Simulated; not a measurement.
# What PBE and CCSD(T) cost for CH6ClSb

CH6ClSb (SMILES CCl.[SbH3]) has 9 atoms, and is taken here as neutral and with spin multiplicity 1. A run at the CCSD(T)/def2-TZVPPD level (246 basis functions) needed 39 s, on 4 threads of an Intel Xeon 6975P-C (Granite Rapids). Every run below took under a minute.

Neighbour distances: C–Cl 1.77 Å, Sb–H 1.71 Å, C–H 1.09 Å. No bond of normal length joins CH3Cl and SbH3, which come within 2.75 Å. Single points, computed with an electronic-structure code. Settings: core potential. Each run used 4 threads of an Intel Xeon 6975P-C (Granite Rapids).

| Method | Basis | Energy (hartree) | Correlation energy (hartree) | HOMO–LUMO gap (eV) | Wall time | Notes |
| --- | --- | --- | --- | --- | --- | --- |
| PBE-D4 | def2-TZVPPD (246 functions) | −741.91576 | – | – | 1.9 s |  |
| revPBE-D4 | def2-TZVPPD (246 functions) | −742.13858 | – | – | 1.1 s |  |
| B97M-V | def2-TZVPPD (246 functions) | −742.05359 | – | – | 3.8 s |  |
| r²SCAN-D4 | def2-TZVPPD (246 functions) | −742.20472 | – | – | 1.9 s |  |
| B3LYP-D4 | def2-TZVPPD (246 functions) | −742.28808 | – | – | 1.6 s |  |
| PBE0-D4 | def2-TZVPPD (246 functions) | −741.97427 | – | 7.22 | 1.7 s |  |
| ωB97M-V | def2-TZVPPD (246 functions) | −742.06592 | – | – | 3.7 s |  |
| B2PLYP | def2-TZVPPD (246 functions) | −741.78613 | – | – | 3.0 s | 10 frozen orbitals |
| MP2 | def2-QZVPPD (428 functions) | −741.15553 | −1.01794 | – | 9.5 s | 10 frozen orbitals |
| CCSD(T) | def2-TZVPPD (246 functions) | −740.93877 | −0.81738 | – | 39 s | 10 frozen orbitals |

At the same numerical settings on the same kind of machine, ωB97M-V/def2-TZVPPD took about 1.9 times as long as PBE-D4/def2-TZVPPD, B2PLYP/def2-TZVPPD about 1.5 times and CCSD(T)/def2-TZVPPD about 20 times. No ratio to PBE-D4/def2-TZVPPD is drawn for MP2/def2-QZVPPD, since the runs differ in settings.

The CCSD(T)/def2-TZVPPD run was launched with `dft run in.yaml --threads 4 --pin off --events-out ev --progress --plain --max-ram 9574MiB`.

Each time is the wall time of a single run on a host shared with other jobs, which makes it rough. The times of the program are those of a development build of December 2026. Unless noted, its times include a search for a lower state from other starts. Results belong to these settings; their convergence is not shown here.
